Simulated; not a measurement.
# Sn2Si2H3F at 3 levels of theory: results, times and hardware

Sn2Si2H3F has 8 atoms, and is taken here as neutral and with spin multiplicity 1. A run at the CCSD(T)/def2-SVP level (117 basis functions) finished in 35 s, on 2 threads of an Intel Xeon Platinum 8259CL (Cascade Lake). Every run below took under a minute.

Neighbour distances include: Sn–Si 2.58 to 2.64 Å, Sn–F 1.95 Å, Si–Si 2.22 Å, Sn–H 1.71 to 2.09 Å. Single points, run with an electronic-structure code. Settings: core potential. Hardware for each run: 2 threads of an Intel Xeon Platinum 8259CL (Cascade Lake).

| Method | Basis | Energy (hartree) | Correlation energy (hartree) | HOMO–LUMO gap (eV) | Dipole (D) | Wall time | Notes |
| --- | --- | --- | --- | --- | --- | --- | --- |
| PBE0 | def2-SVPD (159 functions) | −1108.63963 | – | 3.40 | 1.66 | 14 s | also forces |
| MP2 | def2-TZVPP (257 functions) | −1106.90417 | −1.12308 | – | – | 23 s | 19 frozen orbitals |
| CCSD(T) | def2-SVP (117 functions) | −1106.08361 | −0.65083 | – | – | 35 s | 19 frozen orbitals |

No ratio to PBE0/def2-SVPD is drawn for MP2/def2-TZVPP or CCSD(T)/def2-SVP, since the runs differ in settings.

The CCSD(T)/def2-SVP run was launched with `dft run input.yaml --threads 2 --pin off --max-ram 4350MiB --events-out events.jsonl --progress --plain --runs-dir runs`.

Times are wall-clock times, each measured once on a host shared with other jobs, which makes it rough. The program was a development build of December 2026, and later builds may differ in speed. Unless noted, its times include a search for a lower state from other starts. Results belong to these settings; their convergence is not shown here.
